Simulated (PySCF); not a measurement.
What BP86 and ωB97X cost for C5H7La

C5H7La has 13 atoms, and is taken here with a charge of −1 and with spin multiplicity 1. A run at the ωB97X level (136 basis functions) needed 21 s in PySCF, on 4 threads of an Intel Xeon at 2.5 GHz (Skylake/Cascade Lake), building on an earlier run. Every run below took under a minute.

Neighbour distances: La–C 3.05 Å, C–C 1.41 to 1.42 Å, La–H 2.43 Å, C–H 1.09 Å. Single points with forces, computed with PySCF 2.14.0. Settings: La lcecp-0-SVP with ECP47, C def2-SVP, H def2-SVP (136 functions); density fitting; one f electron in the core, outside the multiplicity; started from an earlier run. Each run used 4 threads of an Intel Xeon at 2.5 GHz (Skylake/Cascade Lake).

Method  Energy (hartree)  HOMO–LUMO gap (eV)  Wall time
BP86    −220.74239        2.53                20 s
ωB97X   −220.64661        7.58                21 s

No cost ratio is given, because of a start from an earlier run.

The ωB97X run was launched with:
    OMP_NUM_THREADS=4 python run.py

Each time is the wall time of a single run on a host shared with other jobs, which makes it rough. Results belong to these settings; their convergence is not shown here.
